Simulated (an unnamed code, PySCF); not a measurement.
# The cost of calculations on InAsH3F3

InAsH3F3 (SMILES [F][In-]([F])([F])[AsH3+]) has 8 atoms, and is taken here as neutral and with spin multiplicity 1. A run at the CCSD(T)/def2-TZVPP level (233 basis functions) finished in 4.1 min in the unnamed code, on 4 threads of an AMD EPYC 7B13 (Zen 3).

Neighbour distances: In–As 2.76 Å, In–F 1.94 Å, As–H 1.50 Å. Single points, run with the unnamed code. Settings: core potential. Each one ran with 4 threads of an AMD EPYC 7B13 (Zen 3).

| Method | Basis | Energy (hartree) | Correlation energy (hartree) | HOMO–LUMO gap (eV) | Dipole (D) | Wall time | Notes |
| --- | --- | --- | --- | --- | --- | --- | --- |
| LDA | def2-TZVPP (233 functions) | −2722.03415 | – | 5.01 | – | 1.1 s |  |
| revPBE-D4 | def2-TZVPP (233 functions) | −2727.34801 | – | 5.23 | – | 1.7 s |  |
| B97M-V | def2-TZVPP (233 functions) | −2727.05094 | – | 5.83 | – | 7.0 s |  |
| r²SCAN-D4 | def2-TZVPP (233 functions) | −2727.51125 | – | 5.84 | 6.26 | 3.5 s | also forces |
| CAM-B3LYP-D4 | def2-TZVPP (233 functions) | −2727.61104 | – | 9.92 | – | 3.4 s |  |
| HSE06-D4 | def2-TZVPP (233 functions) | −2726.99806 | – | 6.89 | – | 3.2 s |  |
| PBE0-D4 | def2-TZVPP (233 functions) | −2727.01033 | – | 7.66 | – | 3.0 s |  |
| B2PLYP | def2-TZVPP (233 functions) | −2726.82553 | – | – | – | 5.5 s | 16 frozen orbitals |
| MP2 | def2-QZVPP (432 functions) | −2725.63073 | −1.87000 | – | – | 16 s | 16 frozen orbitals |
| RPA@PBE | def2-TZVPP (233 functions) | −2725.56999 | −1.97267 | – | – | 5.5 s | 16 frozen orbitals |
| CCSD(T) | def2-TZVPP (233 functions) | −2725.06293 | −1.36502 | – | – | 4.1 min | 16 frozen orbitals |

With matching settings and hardware, B2PLYP/def2-TZVPP took about 5.3 times as long as LDA/def2-TZVPP, RPA@PBE/def2-TZVPP about 5.2 times and CCSD(T)/def2-TZVPP about 230 times. No ratio to LDA/def2-TZVPP is drawn for r²SCAN-D4/def2-TZVPP or MP2/def2-QZVPP, since the runs differ in settings.

Neighbour distances: In–As 2.76 Å, In–F 1.94 Å, As–H 1.50 Å. Single points, run with PySCF 2.14.0. Settings: density fitting; core potential. Each one ran with 2 threads of an AMD EPYC 7R43 (Zen 3).

| Method | Basis | Energy (hartree) | Correlation energy (hartree) | HOMO–LUMO gap (eV) | Dipole (D) | Notes |
| --- | --- | --- | --- | --- | --- | --- |
| PBE-D4 | def2-TZVPP (233 functions) | −2726.95211 | – | 5.16 | 6.04 |  |
| r²SCAN-D4 | def2-TZVPP (233 functions) | −2727.51173 | – | 5.84 | 6.19 |  |
| PBE0-D4 | def2-TZVPP (233 functions) | −2727.01077 | – | 7.65 | 6.26 |  |
| B2PLYP | def2-TZVPP (233 functions) | −2726.82584 | – | – | – | 16 frozen orbitals |
| MP2 | def2-TZVPP (233 functions) | −2725.01900 | −1.32076 | – | – | 16 frozen orbitals |
| CCSD(T) | def2-SVP (115 functions) | −2723.95334 | −0.93487 | – | – | 16 frozen orbitals |

The CCSD(T)/def2-TZVPP run was launched with `dft run in.yaml --threads 4 --pin off --events-out ev --progress --plain --max-ram 10444MiB`.

Each time is the wall time of a single run on a shared host, where other jobs can slow it. The unnamed code was a development build of December 2026, and later builds may differ in speed. Unless noted, its times include a search for a lower state from other starts. The results hold for the settings shown, and need not be converged.
